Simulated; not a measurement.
# Timings for CH4AlBNa: HF and r²SCAN

CH4AlBNa has 8 atoms, and is taken here as neutral and with spin multiplicity 2. A run at the r²SCAN-D4/def2-SVP level (81 basis functions) needed 6.3 s, on 1 thread of an Arm Neoverse V1. Every run below took under ten seconds.

Neighbour distances include: Na–Al 2.80 Å, Al–C 1.93 Å, Na–C 2.55 Å, Na–B 2.55 Å. Single points, run with an electronic-structure code. Settings: unrestricted. Each run used 1 thread of an Arm Neoverse V1.

| Method | Basis | Energy (hartree) | Wall time | Notes |
| --- | --- | --- | --- | --- |
| r²SCAN-D4 | def2-SVP (81 functions) | −469.73627 | 6.3 s | no search from other starts |
| HF | STO-3G (32 functions) | −462.85118 | 0.38 s |  |

No cost ratio is given, since the runs differ in settings.

The r²SCAN-D4/def2-SVP run was launched with `dft run input.yaml --threads 1 --pin off --max-ram 2610MiB --events-out events.jsonl --progress --plain --runs-dir runs`.

Each time is the wall time of a single run on a host shared with other jobs, which makes it rough. The program was a development build of December 2026, and later builds may differ in speed. Unless noted, its times include a search for a lower state from other starts. The results hold for the settings shown, and need not be converged.
